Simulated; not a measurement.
C3H10O4Zr at 10 levels of theory: results, times and hardware

C3H10O4Zr has 18 atoms, and is taken here as neutral and with spin multiplicity 1. A run at the CCSD(T)/def2-TZVP level (310 basis functions) took 4.6 min, on 8 threads of an Intel Xeon 6975P-C (Granite Rapids).

Neighbour distances: Zr–O 1.93 Å, C–O 1.38 Å, O–H 0.95 Å, C–H 1.11 Å. Single points, computed with an electronic-structure code. Settings: core potential. Hardware for each run: 8 threads of an Intel Xeon 6975P-C (Granite Rapids).

Method     Basis                      Energy (hartree)  Dipole (D)  Wall time  Notes
LDA        def2-TZVPP                 −465.31950        0.14        2.1 s      also forces
PBE-D4     def2-TZVPP                 −468.24656        0.19        2.4 s      also forces
B97M-V     def2-TZVPP                 −468.62337        0.28        8.1 s      also forces
r²SCAN-D4  def2-TZVPP                 −468.51191        0.21        3.6 s      also forces
B3LYP-D4   def2-TZVPP                 −468.75716        0.19        4.2 s      also forces
PBE0-D4    def2-TZVPP                 −468.23041        0.21        4.1 s      also forces
ωB97M-V    def2-TZVPP                 −468.46024        0.24        8.7 s      also forces
PBE-QIDH   def2-TZVPP                 −468.10751        –           6.0 s
MP2        def2-TZVPP                 −467.66110        –           4.1 s
CCSD(T)    def2-TZVP (310 functions)  −467.69213        –           4.6 min

On like hardware and at like settings, r²SCAN-D4/def2-TZVPP took about 1.5 times as long as PBE-D4/def2-TZVPP, and ωB97M-V/def2-TZVPP about 3.6 times. No ratio to PBE-D4/def2-TZVPP is drawn for PBE-QIDH/def2-TZVPP, MP2/def2-TZVPP or CCSD(T)/def2-TZVP, since the runs differ in settings.

The CCSD(T)/def2-TZVP run was launched with:
    dft run input.yaml --threads 8 --pin off --max-ram 18432MiB --backend cpu --events-out ev --progress --plain --runs-dir out

Each time is the wall time of a single run on a shared host, where other jobs can slow it. The times of the program are those of a development build of December 2026. Unless noted, its times include a search for a lower state from other starts. The results hold for the settings shown, and need not be converged.
